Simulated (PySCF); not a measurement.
# CH8OSi at 9 levels of theory: results, times and hardware

CH8OSi has 11 atoms, and is taken here as neutral and with spin multiplicity 1. A run at the CCSD(T)/def2-TZVPP level (216 basis functions) took 11 min in PySCF, on 2 threads of an Intel Xeon Platinum 8259CL (Cascade Lake).

Neighbour distances include: Si–O 1.85 Å, C–O 1.43 Å, Si–H 1.49 to 1.76 Å, O–H 1.11 Å. The geometry comes from a search for a transition state. Single points, computed with PySCF 2.14.0. Settings: def2-TZVPP (216 functions); density fitting. Each run used 2 threads of an Intel Xeon Platinum 8259CL (Cascade Lake).

| Method | Energy (hartree) | Correlation energy (hartree) | HOMO–LUMO gap (eV) | Dipole (D) | Wall time | Notes |
| --- | --- | --- | --- | --- | --- | --- |
| PBE-D4 | −407.31198 | – | 5.73 | 2.80 | 23 s |  |
| SVWN5 | −405.48547 | – | 5.52 | 2.76 | 15 s |  |
| r²SCAN-D4 | −407.51222 | – | 6.40 | 2.88 | 49 s |  |
| B3LYP-D4 | −407.64588 | – | 7.46 | 2.88 | 22 s |  |
| PBE0-D4 | −407.34831 | – | 7.83 | 2.87 | 13 s |  |
| ωB97M-V | −407.51022 | – | 11.72 | 2.94 | 1.8 min |  |
| B2PLYP | −407.38393 | – | – | – | 13 s | 7 frozen orbitals |
| MP2 | −406.86842 | −0.59891 | – | – | 2.9 s | 7 frozen orbitals |
| CCSD(T) | −406.93323 | −0.66371 | – | – | 11 min | 7 frozen orbitals |

With matching settings and hardware, ωB97M-V took about 4.7 times as long as PBE-D4, B2PLYP about 0.59 times and CCSD(T) about 30 times. A ratio under one can come from fewer iterations or a quieter host. No ratio to PBE-D4 is drawn for MP2, because of a very short run. MP2 gives 90 % of the correlation energy of CCSD(T).

The CCSD(T) run was launched with `python input.py`.

Times are wall-clock times, each measured once on a shared host, where other jobs can slow it. Results belong to these settings; their convergence is not shown here.
